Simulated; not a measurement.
# The cost of calculations on C4H11NSi

C4H11NSi (SMILES C=CC[SiH](C)N) has 17 atoms, and is taken here as neutral and with spin multiplicity 1. A run at the CCSD(T)/def2-SVP level (143 basis functions) needed 14 s, on 2 threads of an Intel Xeon 6975P-C (Granite Rapids). Every run below took under a minute.

Neighbour distances include: Si–N 1.76 Å, Si–C 1.88 to 1.91 Å, C–C 1.35 to 1.50 Å, Si–H 1.52 Å. Single points, run with an electronic-structure code. Each run used 2 threads of an Intel Xeon 6975P-C (Granite Rapids).
- MP2 (def2-TZVPP, 351 functions; 10 frozen orbitals): 9.0 s; energy −502.39777 hartree, correlation energy −1.02185 hartree
- CCSD(T) (def2-SVP, 143 functions; 10 frozen orbitals): 14 s; energy −501.96391 hartree, correlation energy −0.93329 hartree

No cost ratio is given, since the runs differ in settings.

Another geometry was used too. Neighbour distances include: Si–N 1.72 Å, Si–C 1.90 to 1.91 Å, C–C 1.32 to 1.48 Å, Si–H 1.48 Å. Single point, run with an electronic-structure code. Settings: def2-SVP (143 functions); no search from other starts. r²SCAN-D4 took 1.8 s on 2 threads of an Intel Xeon 6975P-C (Granite Rapids). Result: energy −502.89939 hartree, HOMO–LUMO gap 5.74 eV.

The CCSD(T)/def2-SVP run was launched with `dft run input.yaml --threads 2 --pin off --max-ram 5220MiB --events-out events.jsonl --progress --plain --runs-dir runs`.

Times are wall-clock times, each measured once on a shared host, where other jobs can slow it. The times of the program are those of a development build of December 2026. Unless noted, its times include a search for a lower state from other starts. The results hold for the settings shown, and need not be converged.
